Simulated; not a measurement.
# The cost of calculations on C3H8GeN2Si

C3H8GeN2Si (SMILES N#C[CH]1C[SiH2][NH][GeH2]1) has 15 atoms, and is taken here as neutral and with spin multiplicity 1. A run at the CCSD(T)/def2-SVP level (160 basis functions) finished in 49 s, on 4 threads of an Arm Neoverse V1. Every run below took under a minute.

Neighbour distances include: Ge–N 1.85 Å, Ge–C 2.01 Å, Si–N 1.74 Å, Si–C 1.90 Å. Single points, computed with an electronic-structure code. Each one ran with 4 threads of an Arm Neoverse V1.
- MP2 (def2-TZVPP, 357 functions; 19 frozen orbitals): 12 s; energy −2592.85552 hartree, correlation energy −1.26001 hartree
- CCSD(T) (def2-SVP, 160 functions; 19 frozen orbitals): 49 s; energy −2592.10093 hartree, correlation energy −1.13517 hartree

No ratio is drawn from the two times, since the runs differ in settings.

Another geometry was used too. Neighbour distances include: Ge–N 1.82 Å, Ge–C 2.00 Å, Si–N 1.73 Å, Si–C 1.91 Å. Single point, computed with an electronic-structure code. Settings: def2-SVP (160 functions); no search from other starts. r²SCAN-D4 took 2.5 s on 4 threads of an Arm Neoverse V1. Result: energy −2594.46440 hartree.

The CCSD(T)/def2-SVP run was launched with `dft run input.yaml --threads 4 --pin off --max-ram 7830MiB --events-out events.jsonl --progress --plain --runs-dir runs`.

Each time is the wall time of a single run on a shared host, where other jobs can slow it. The program was a development build of December 2026, and later builds may differ in speed. Unless noted, its times include a search for a lower state from other starts. The results hold for the settings shown, and need not be converged.
